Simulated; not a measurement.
# What HF and r²SCAN cost for CH7N4

CH7N4 (SMILES [NH]NCNN) has 12 atoms, and is taken here as neutral and with spin multiplicity 2. A run at the r²SCAN-D4/def2-SVP level (105 basis functions) needed 2.2 s, on 2 threads of an Intel Xeon Platinum 8488C (Sapphire Rapids). Every run below took under ten seconds.

Neighbour distances: N–N 1.35 to 1.41 Å, C–N 1.44 to 1.45 Å, N–H 1.02 to 1.04 Å, C–H 1.09 Å. Single points, run with an electronic-structure code. Settings: unrestricted. Each one ran with 2 threads of an Intel Xeon Platinum 8488C (Sapphire Rapids).

| Method | Basis | Energy (hartree) | Wall time | Notes |
| --- | --- | --- | --- | --- |
| r²SCAN-D4 | def2-SVP (105 functions) | −260.86751 | 2.2 s | no search from other starts |
| HF | STO-3G (32 functions) | −256.33225 | 0.18 s |  |

No cost ratio is given, since the runs differ in settings.

The r²SCAN-D4/def2-SVP run was launched with `dft run input.yaml --threads 2 --pin off --max-ram 4350MiB --events-out events.jsonl --progress --plain --runs-dir runs`.

Times are wall-clock times, each measured once on a host shared with other jobs, which makes it rough. The program was a development build of December 2026, and later builds may differ in speed. Unless noted, its times include a search for a lower state from other starts. The results hold for the settings shown, and need not be converged.
